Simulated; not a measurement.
# How long does CCSD(T) take for WB6?

WB6 has 7 atoms, and is taken here with a charge of +1 and with spin multiplicity 2. A run at the CCSD(T)/def2-SVP level (116 basis functions) finished in 16 s, on 4 threads of an AMD EPYC 9R45 (Zen 5), building on an earlier run. Every run below took under a minute.

Neighbour distances: W–B 2.03 to 2.65 Å, B–B 1.58 to 1.76 Å. Single points, run with an electronic-structure code. Settings: unrestricted; no search from other starts; core potential; started from an earlier run. Each run used 4 threads of an AMD EPYC 9R45 (Zen 5).

| Method | Basis | Energy (hartree) | Correlation energy (hartree) | Wall time | Notes |
| --- | --- | --- | --- | --- | --- |
| PBE-D4 | def2-TZVP (226 functions) | −215.53147 | – | 2.3 s | also forces |
| r²SCAN-D4 | def2-TZVP (226 functions) | −215.64640 | – | 4.0 s |  |
| PBE0-D4 | def2-TZVP (226 functions) | −215.48190 | – | 3.3 s |  |
| ωB97M-V | def2-TZVP (226 functions) | −215.51766 | – | 19 s |  |
| ωB97X-V | def2-TZVP (226 functions) | −215.58390 | – | 18 s |  |
| B2PLYP | def2-TZVP (226 functions) | −215.39774 | – | 4.1 s | 6 frozen orbitals |
| MP2 | def2-TZVP (226 functions) | −214.88239 | −0.95319 | 2.6 s | 6 frozen orbitals |
| CCSD(T) | def2-SVP (116 functions) | −214.62987 | −0.87141 | 16 s | 6 frozen orbitals |

No ratio to PBE-D4/def2-TZVP is drawn for the higher levels, since the runs differ in settings. ⟨S²⟩ of the unrestricted determinant reaches 1.91, against 0.75 for a pure spin state. The T1 diagnostic reaches 0.077, so coupled cluster is less dependable here than usual.

The CCSD(T)/def2-SVP run was launched with `dft run in.yaml --threads 4 --pin off --events-out ev --progress --plain --max-ram 4787MiB`.

Each time is the wall time of a single run on a shared host, where other jobs can slow it. The times of the program are those of a development build of December 2026. Results belong to these settings; their convergence is not shown here.
